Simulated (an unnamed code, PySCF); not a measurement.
# C5H8BClO: results and run times by method

C5H8BClO (SMILES ClCC1=CCCBO1) has 16 atoms, and is taken here as neutral and with spin multiplicity 1. A run at the CCSD(T)/def2-SVP level (156 basis functions) took 49 s in the unnamed code, on 4 threads of an Arm Neoverse V2.

Neighbour distances include: C–Cl 1.82 Å, C–O 1.38 Å, B–O 1.36 Å, C–C 1.34 to 1.54 Å. Single points, run with the unnamed code. Each one ran with 4 threads of an Arm Neoverse V2.

| Method | Basis | Energy (hartree) | Correlation energy (hartree) | Wall time | Notes |
| --- | --- | --- | --- | --- | --- |
| MP2 | def2-TZVPP (371 functions) | −754.53700 | −1.33712 | 13 s | 12 frozen orbitals |
| CCSD(T) | def2-SVP (156 functions) | −753.89310 | −1.18041 | 49 s | 12 frozen orbitals |

No cost ratio is given, since the runs differ in settings.

Another geometry was used too. Neighbour distances include: C–Cl 1.80 Å, C–O 1.37 Å, B–O 1.34 Å, C–C 1.33 to 1.54 Å. NMR calculation with field gradients and fields on a grid, run with PySCF 2.14.0 (with in-house routines). Settings: pcSseg-1 (183 functions); density fitting; PBE0. Result: mean C shielding 113.4 ppm, mean H shielding 28.44 ppm, HOMO–LUMO gap 6.23 eV.

Neighbour distances include: C–Cl 1.80 Å, C–O 1.37 Å, B–O 1.34 Å, C–C 1.33 to 1.54 Å. Single point, computed with the unnamed code. Settings: def2-SVP (156 functions); no search from other starts. r²SCAN-D4 took 2.6 s on 4 threads of an Arm Neoverse V2. Result: energy −755.08329 hartree.

The CCSD(T)/def2-SVP run was launched with `dft run input.yaml --threads 4 --pin off --max-ram 7830MiB --events-out events.jsonl --progress --plain --runs-dir runs`.

Each time is the wall time of a single run on a host shared with other jobs, which makes it rough. The unnamed code was a development build of December 2026, and later builds may differ in speed. Unless noted, its times include a search for a lower state from other starts. The results hold for the settings shown, and need not be converged.
